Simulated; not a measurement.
The cost of calculations on SiH4OF

SiH4OF has 7 atoms, and is taken here as neutral and with spin multiplicity 2. A geometry optimisation at the B3LYP/6-31G* level (57 basis functions) needed 3.3 min, on 1 thread of an Arm Neoverse V2. Every run below took under five minutes.

Neighbour distances at the start: O–F 1.36 Å, Si–H 1.49 Å, O–H 0.98 Å. No bond of normal length joins SiH3 and HOF, which come within 2.80 Å. Geometry optimisation, computed with an electronic-structure code. Settings: 6-31G* (57 functions); unrestricted. B3LYP took 3.3 min on 1 thread of an Arm Neoverse V2. Result: energy −466.91329 hartree, dipole 1.97 D.

Neighbour distances at the start: O–F 1.35 Å, Si–H 1.49 to 1.50 Å, O–H 0.97 Å. No bond of normal length joins SiH3 and HOF, which come within 2.79 Å. Geometry optimisation, computed with an electronic-structure code. Settings: def2-SVP (66 functions); unrestricted. r²SCAN took 2.2 min on 2 threads of an Arm Neoverse N1. Result: energy −466.42170 hartree, dipole 1.74 D.

The B3LYP/6-31G* run was launched with:
    dft run input.yaml --threads 1 --pin off --max-ram 2048MiB --backend cpu --events-out ev --progress --plain --runs-dir out

Each time is the wall time of a single run on a shared host, where other jobs can slow it. The program was a development build of December 2026, and later builds may differ in speed. Unless noted, its times include a search for a lower state from other starts. The results hold for the settings shown, and need not be converged.
